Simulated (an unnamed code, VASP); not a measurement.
# How long does HSE06 take for CdZn7Si8P16?

The system is a periodic cell of composition CdZn7Si8P16. A run at the HSE06 level (64 atoms, 1×1×1 shifted k mesh) took 28 s in the unnamed code, on one NVIDIA GB300 GPU and 8 threads of an Arm Neoverse V2.

Cell: 64 atoms, edges of 10.772, 10.774 and 10.464 Å, angles of 90°, 18.98 Å³ per atom. Single point with forces, populations and analysis of states, run with the unnamed code. Settings: plane waves to 420 eV with PAW; a 1×1×1 shifted k mesh; no spin polarisation; symmetry off. HSE06 took 28 s on one NVIDIA GB300 GPU and 8 threads of an Arm Neoverse V2. Result: gap 2.64 eV, largest force 0.336 eV/Å.

The cell is the same as above. Single point with forces and stress, computed with VASP 6.6.1. Settings: plane waves to 520 eV with PAW (Cd, P, Si, Zn); a 1×1×1 shifted k mesh; no spin polarisation; symmetry off. PBEsol result: gap 1.79 eV, pressure 0.2 GPa, largest force 0.112 eV/Å.

The HSE06 run was launched with `dft run in.yaml --threads 8 --pin off --max-ram 118750MiB --runs-dir r --events-out ev --progress --plain --backend cuda --devices 0,`.

Each time is the wall time of a single run on a host shared with other jobs, which makes it rough. Other jobs may have used the GPU too. The unnamed code was a development build of December 2026, and later builds may differ in speed. Gaps are read on the k mesh, which can miss the band edges. The results hold for the settings shown, and need not be converged.
